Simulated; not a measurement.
# C2H6CdFN at 2 levels of theory: results, times and hardware

C2H6CdFN has 11 atoms, and is taken here as neutral and with spin multiplicity 3, which need not be its ground state. A run at the r²SCAN-D4/def2-SVP level (117 basis functions) finished in 6.3 s, on 2 threads of an Arm Neoverse V1.

Neighbour distances include: Cd–F 2.03 Å, Cd–N 2.03 Å, C–C 1.45 Å, Cd–H 2.15 Å. Single points, computed with an electronic-structure code. Settings: unrestricted. Hardware for each run: 2 threads of an Arm Neoverse V1.
- r²SCAN-D4 (def2-SVP, 117 functions; no search from other starts; core potential): 6.3 s; energy −401.71623 hartree
- HF (STO-3G, 53 functions): 4.8 s; energy −5641.50668 hartree

No ratio is drawn from the two times, since the runs differ in settings. ⟨S²⟩ of the unrestricted determinant reaches 2.44, against 2.00 for a pure spin state.

The r²SCAN-D4/def2-SVP run was launched with `dft run input.yaml --threads 2 --pin off --max-ram 5220MiB --events-out events.jsonl --progress --plain --runs-dir runs`.

Each time is the wall time of a single run on a host shared with other jobs, which makes it rough. The program was a development build of December 2026, and later builds may differ in speed. Unless noted, its times include a search for a lower state from other starts. The results hold for the settings shown, and need not be converged.
